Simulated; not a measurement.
# The cost of calculations on BOF2

BOF2 (SMILES [F].[O][B]F) has 4 atoms, and is taken here as neutral and with spin multiplicity 2. A run at the r²SCAN-D4/def2-SVP level (56 basis functions) needed 6.3 s, on 1 thread of an AMD EPYC (Zen 3). Every run below took under ten seconds.

Neighbour distances: B–F 1.27 Å, B–O 1.19 Å. No bond of normal length joins BOF and F, which come within 2.18 Å. Single points, run with an electronic-structure code. Settings: unrestricted. Hardware for each run: 1 thread of an AMD EPYC (Zen 3).
- r²SCAN-D4 (def2-SVP, 56 functions; no search from other starts): 6.3 s; energy −299.36272 hartree
- HF (STO-3G, 20 functions): 1.8 s; energy −294.31151 hartree

No cost ratio is given, since the runs differ in settings. A busy host probably lengthened the run of r²SCAN-D4/def2-SVP.

The r²SCAN-D4/def2-SVP run was launched with `dft run input.yaml --threads 1 --pin off --max-ram 2610MiB --events-out events.jsonl --progress --plain --runs-dir runs`.

Times are wall-clock times, each measured once on a shared host, where other jobs can slow it. The times of the program are those of a development build of December 2026. Unless noted, its times include a search for a lower state from other starts. The results hold for the settings shown, and need not be converged.
